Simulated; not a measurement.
# What HF and r²SCAN cost for C5H9ClOSi

C5H9ClOSi (SMILES C=C(Cl)C(C)=CO[SiH3]) has 17 atoms, and is taken here as neutral and with spin multiplicity 1. A run at the r²SCAN-D4/def2-SVP level (165 basis functions) finished in 3.0 s, on 4 threads of an Arm Neoverse V1. Every run below took under ten seconds.

Neighbour distances include: C–Cl 1.74 Å, Si–O 1.63 Å, C–O 1.34 Å, C–C 1.33 to 1.50 Å. Single points, run with an electronic-structure code. Each one ran with 4 threads of an Arm Neoverse V1.

| Method | Basis | Energy (hartree) | Wall time | Notes |
| --- | --- | --- | --- | --- |
| r²SCAN-D4 | def2-SVP (165 functions) | −1020.19447 | 3.0 s | no search from other starts |
| HF | STO-3G (57 functions) | −1006.23822 | 0.30 s |  |

No cost ratio is given, since the runs differ in settings.

The r²SCAN-D4/def2-SVP run was launched with `dft run input.yaml --threads 4 --pin off --max-ram 7830MiB --events-out events.jsonl --progress --plain --runs-dir runs`.

Times are wall-clock times, each measured once on a shared host, where other jobs can slow it. The program was a development build of December 2026, and later builds may differ in speed. Unless noted, its times include a search for a lower state from other starts. Results belong to these settings; their convergence is not shown here.
